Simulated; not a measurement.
# How long does CCSD(T) take for C3H2S?

C3H2S (SMILES SC1=C=C1) has 6 atoms, and is taken here as neutral and with spin multiplicity 1. A run at the CCSD(T)/def2-TZVPP level (163 basis functions) finished in 24 s, on 2 threads of an Arm Neoverse V1.

Neighbour distances: C–S 1.68 Å, C–C 1.33 to 1.43 Å, S–H 1.35 Å, C–H 1.08 Å. Single points, run with an electronic-structure code. Settings: def2-TZVPP (163 functions). Each one ran with 2 threads of an Arm Neoverse V1.

| Method | Energy (hartree) | Correlation energy (hartree) | HOMO–LUMO gap (eV) | Wall time | Notes |
| --- | --- | --- | --- | --- | --- |
| PBE-D4 | −513.30550 | – | – | 1.6 s |  |
| r²SCAN-D4 | −513.52368 | – | – | 3.3 s |  |
| B3LYP-D4 | −513.64563 | – | – | 2.1 s |  |
| PBE0-D4 | −513.34334 | – | 6.04 | 2.1 s |  |
| ωB97M-V | −513.55856 | – | – | 6.5 s |  |
| CCSD(T) | −512.88568 | −0.66636 | – | 24 s | 8 frozen orbitals |

With matching settings and hardware, r²SCAN-D4 took about 2.1 times as long as PBE-D4, ωB97M-V about 4.2 times and CCSD(T) about 15 times.

The CCSD(T) run was launched with `dft run in.yaml --threads 2 --pin off --events-out ev --progress --plain --max-ram 4352MiB`.

Times are wall-clock times, each measured once on a host shared with other jobs, which makes it rough. The times of the program are those of a development build of December 2026. Unless noted, its times include a search for a lower state from other starts. The results hold for the settings shown, and need not be converged.
